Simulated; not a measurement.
How long does r²SCAN take for MnTl2GeTe4?

The system is a crystal of composition MnTl2GeTe4. A run at the r²SCAN level (8 atoms, 4×4×4 k mesh) needed 68 s, on 2 threads of an Arm Neoverse V2.

Cell: 8 atoms, space group I-42m, edges of 6.884 Å, angles of 104.8°, 104.8° and 119.2°, 30.70 Å³ per atom. Single points with forces, stress and populations, run with an electronic-structure code. Settings: spin-polarised.

Method  Basis        k mesh  Gap (eV)  Pressure (GPa)  Largest force (eV/Å)  Net moment (μB)  Wall time  Hardware
LDA     PAW, 420 eV  6×6×6   0.12      −2.5            0.326                 5.00             20 s       8 threads, Arm Neoverse V2
r²SCAN  PAW, 500 eV  4×4×4   0.57      1.1             0.146                 5.00             68 s       2 threads, Arm Neoverse V2

No ratio is drawn from the two times, since the runs differ in hardware and settings.

The starting cell is the same as above. Relaxation of cell and atoms, run with an electronic-structure code. Further output: populations and fields on a grid. Settings: plane waves to 500 eV with PAW; a 6×6×6 k mesh; spin-polarised. r²SCAN took 11 min on 2 threads of an Arm Neoverse V2. Result: relaxed volume 32.23 Å³/atom, gap 0.74 eV, net moment 5.00 μB.

The r²SCAN (single point) run was launched with:
    dft run input.yaml --threads 2 --pin off --max-ram 5120MiB --backend cpu --events-out ev --progress --plain --runs-dir out

Each time is the wall time of a single run on a shared host, where other jobs can slow it. The program was a development build of December 2026, and later builds may differ in speed. With spin, its times can include a search for a lower state. Gaps are read on the k mesh, which can miss the band edges. Some runs may not have reached the lowest state. The results hold for the settings shown, and need not be converged.
